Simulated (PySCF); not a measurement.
# C7H14SSi2 at 2 levels of theory: results, times and hardware

C7H14SSi2 has 24 atoms, and is taken here as neutral and with spin multiplicity 1. An NMR calculation at the BHandHLYP/6-31G* level (180 basis functions) needed 29 s in PySCF, on 1 thread of an Intel Xeon 6975P-C (Granite Rapids).

Neighbour distances include: Si–S 2.67 Å, C–S 1.73 to 1.75 Å, Si–C 1.87 to 1.92 Å, C–C 1.36 to 1.57 Å. NMR calculation, run with PySCF 2.14.0 (with in-house routines). Settings: 6-31G* (180 functions); density fitting. BHandHLYP took 29 s on 1 thread of an Intel Xeon 6975P-C (Granite Rapids). Result: mean C shielding 114.0 ppm, mean H shielding 29.12 ppm, HOMO–LUMO gap 7.72 eV.

The geometry is the same as above. Single point, run with PySCF 2.14.0 (with in-house routines). Settings: 6-31G* (180 functions); density fitting. PBE took 35 s on 1 thread of an Intel Xeon 6975P-C (Granite Rapids). Result: energy −1251.39076 hartree, HOMO–LUMO gap 4.02 eV, dipole 2.28 D.

Times are wall-clock times, each measured once on a host shared with other jobs, which makes it rough. Results belong to these settings; their convergence is not shown here.
